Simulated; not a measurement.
# Si4H9Br at 2 levels of theory: results, times and hardware

Si4H9Br (SMILES [SiH3][SiH]([SiH3])[SiH2]Br) has 14 atoms, and is taken here as neutral and with spin multiplicity 3, which need not be its ground state. A run at the PBE0/def2-SVPD level (209 basis functions) took 42 s, on 2 threads of an Arm Neoverse V2. Every run below took under a minute.

Neighbour distances: Si–Br 2.25 Å, Si–Si 2.34 to 2.35 Å, Si–H 1.49 to 1.50 Å. Single point, run with an electronic-structure code. Settings: def2-SVPD (209 functions); unrestricted. PBE0 took 42 s on 2 threads of an Arm Neoverse V2. Result: energy −3735.92854 hartree.

Another geometry was used too. Neighbour distances: Si–Br 2.25 Å, Si–Si 2.33 Å, Si–H 1.46 to 1.48 Å. Single point, run with an electronic-structure code. Settings: def2-SVP (149 functions); unrestricted; no search from other starts. r²SCAN-D4 took 11 s on 2 threads of an Arm Neoverse V2. Result: energy −3736.59091 hartree.

The PBE0/def2-SVPD run was launched with `dft run input.yaml --threads 2 --pin off --max-ram 5220MiB --events-out events.jsonl --progress --plain --runs-dir runs`.

Each time is the wall time of a single run on a shared host, where other jobs can slow it. The times of the program are those of a development build of December 2026. Unless noted, its times include a search for a lower state from other starts. The results hold for the settings shown, and need not be converged.
